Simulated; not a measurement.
# How long does r²SCAN take for ZnSnSiH2F?

ZnSnSiH2F (SMILES F[Si]([Zn])=[SnH2]) has 6 atoms, and is taken here as neutral and with spin multiplicity 2. A run at the r²SCAN-D4/def2-SVP level (99 basis functions) took 2.8 s, on 2 threads of an Intel Xeon 6975P-C (Granite Rapids). Every run below took under a minute.

Neighbour distances: Sn–Si 2.66 Å, Zn–Si 2.43 Å, Si–F 1.66 Å, Sn–H 1.80 to 1.88 Å. Single points, run with an electronic-structure code. Settings: unrestricted. Each one ran with 2 threads of an Intel Xeon 6975P-C (Granite Rapids).

| Method | Basis | Energy (hartree) | Wall time | Notes |
| --- | --- | --- | --- | --- |
| r²SCAN-D4 | def2-SVP (99 functions) | −2383.76591 | 2.8 s | no search from other starts; core potential |
| HF | STO-3G (61 functions) | −8105.46297 | 58 s |  |

No ratio is drawn from the two times, since the runs differ in settings. ⟨S²⟩ of the unrestricted determinant reaches 2.76, against 0.75 for a pure spin state.

The r²SCAN-D4/def2-SVP run was launched with `dft run input.yaml --threads 2 --pin off --max-ram 4350MiB --events-out events.jsonl --progress --plain --runs-dir runs`.

Each time is the wall time of a single run on a host shared with other jobs, which makes it rough. The program was a development build of December 2026, and later builds may differ in speed. Unless noted, its times include a search for a lower state from other starts. The results hold for the settings shown, and need not be converged.
